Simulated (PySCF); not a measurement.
# C4H6F4O at 2 levels of theory: results, times and hardware

C4H6F4O (SMILES CC(F)OC(F)C(F)F) has 15 atoms, and is taken here as neutral and with spin multiplicity 1. An NMR calculation at the PBE0/pcSseg-1 level (183 basis functions) took 26 s in PySCF, on 1 thread of an Arm Neoverse V2. Every run below took under a minute.

Neighbour distances: C–F 1.34 to 1.38 Å, C–O 1.37 to 1.40 Å, C–C 1.51 to 1.54 Å, C–H 1.08 to 1.10 Å. NMR calculations with field gradients, computed with PySCF 2.14.0 (with in-house routines). Settings: density fitting. Each one ran with 1 thread of an Arm Neoverse V2.

| Method | Basis | Mean C shielding (ppm) | Mean H shielding (ppm) | HOMO–LUMO gap (eV) | Wall time |
| --- | --- | --- | --- | --- | --- |
| OPBE | 6-31G (93 functions) | 113.4 | 29.12 | 8.49 | 16 s |
| PBE0 | pcSseg-1 (183 functions) | 97.1 | 27.91 | 11.04 | 26 s |

No cost ratio is given, since the runs differ in settings.

Times are wall-clock times, each measured once on a host shared with other jobs, which makes it rough. Results belong to these settings; their convergence is not shown here.
